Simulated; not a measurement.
# How long does CCSD(T) take for CH6NSi?

CH6NSi has 9 atoms, and is taken here with a charge of +1 and with spin multiplicity 1. A run at the CCSD(T)/def2-TZVPP level (188 basis functions) took 12 s, on 2 threads of an AMD EPYC 9R45 (Zen 5). Every run below took under a minute.

Neighbour distances include: Si–N 1.79 Å, Si–C 1.83 Å, C–N 1.28 Å, Si–H 1.47 Å. No bond of normal length joins CH4NSi and H2, which come within 2.67 Å. Single points, computed with an electronic-structure code. Settings: def2-TZVPP (188 functions). Hardware for each run: 2 threads of an AMD EPYC 9R45 (Zen 5).

| Method | Energy (hartree) | Correlation energy (hartree) | HOMO–LUMO gap (eV) | Wall time | Notes |
| --- | --- | --- | --- | --- | --- |
| PBE-D4 | −385.38410 | – | – | 0.80 s |  |
| r²SCAN-D4 | −385.57173 | – | – | 1.4 s |  |
| B3LYP-D4 | −385.69268 | – | – | 1.1 s |  |
| PBE0-D4 | −385.41990 | – | 7.25 | 1.1 s |  |
| ωB97M-V | −385.58614 | – | – | 3.0 s |  |
| CCSD(T) | −385.01641 | −0.54559 | – | 12 s | 7 frozen orbitals |

With matching settings and hardware, ωB97M-V took about 2.2 times as long as r²SCAN-D4, and CCSD(T) about 8.9 times.

The CCSD(T) run was launched with `dft run in.yaml --threads 2 --pin off --events-out ev --progress --plain --max-ram 4352MiB`.

Times are wall-clock times, each measured once on a shared host, where other jobs can slow it. The times of the program are those of a development build of December 2026. Unless noted, its times include a search for a lower state from other starts. Results belong to these settings; their convergence is not shown here.
